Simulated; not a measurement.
# CH3ClGa at 4 levels of theory: results, times and hardware

CH3ClGa has 6 atoms, and is taken here as neutral and with spin multiplicity 2. A run at the MP2/def2-TZVP level (134 basis functions) took 7.8 s, on 1 thread of an Arm Neoverse N1. Every run below took under a minute.

Neighbour distances: Ga–Cl 2.21 Å, Ga–C 2.03 Å, C–H 1.10 Å. Single points, computed with an electronic-structure code. Settings: def2-TZVP (134 functions); unrestricted. Hardware for each run: 1 thread of an Arm Neoverse N1.
- PBE: 9.0 s; energy −2424.48377 hartree
- HF: 7.8 s; energy −2422.43087 hartree
- B3LYP: 13 s; energy −2425.09123 hartree
- MP2 (15 frozen orbitals): 7.8 s; energy −2422.98697 hartree, correlation energy −0.55607 hartree

No ratio to PBE is drawn for B3LYP or MP2, because of searches for a lower state.

The MP2 run was launched with `dft run input.yaml --threads 1 --pin off --max-ram 3480MiB --events-out events.jsonl --progress --plain --runs-dir runs`.

Times are wall-clock times, each measured once on a host shared with other jobs, which makes it rough. The times of the program are those of a development build of December 2026. Unless noted, its times include a search for a lower state from other starts. The results hold for the settings shown, and need not be converged.
